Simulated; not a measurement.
GeSiF at 11 levels of theory: results, times and hardware

GeSiF has 3 atoms, and is taken here as neutral and with spin multiplicity 6, which need not be its ground state. A run at the CCSDT(Q)/cc-pVDZ level (59 basis functions) took 52 s, on 1 thread of an Arm Neoverse V2.

Neighbour distances: Ge–Si 2.42 Å, Ge–F 1.76 Å. Single points, run with an electronic-structure code. Settings: cc-pVDZ (59 functions); unrestricted. Each run used 1 thread of an Arm Neoverse V2.

Method    Energy (hartree)  Correlation energy (hartree)  Dipole (D)  Wall time  Notes
BLYP      −2466.13657       –                             –           7.0 s
PBE       −2465.54156       –                             –           4.8 s
r²SCAN    −2466.02662       –                             1.73        7.5 s      also forces
HF        −2463.57007       –                             –           1.1 s
B3LYP     −2466.14424       –                             –           3.3 s
BHLYP     −2466.03184       –                             –           3.8 s
ωB97M-V   −2465.92723       –                             1.81        16 s       also forces
B2PLYP    −2465.47802       –                             –           4.3 s      20 frozen orbitals
RPA@PBE   −2464.00121       −0.48237                      –           7.5 s      20 frozen orbitals
CCSD(T)   −2463.87795       −0.30788                      –           9.0 s      20 frozen orbitals; also forces
CCSDT(Q)  −2463.88007       −0.30999                      –           52 s       20 frozen orbitals

No ratio to PBE is drawn for the higher levels, because of different settings or searches for a lower state. CCSDT(Q) lies 2.12 millihartree below CCSD(T).

The CCSDT(Q) run was launched with:
    dft run in.yaml --threads 1 --pin off --events-out ev --progress --plain --max-ram 2393MiB

Each time is the wall time of a single run on a host shared with other jobs, which makes it rough. The program was a development build of December 2026, and later builds may differ in speed. Unless noted, its times include a search for a lower state from other starts. Results belong to these settings; their convergence is not shown here.
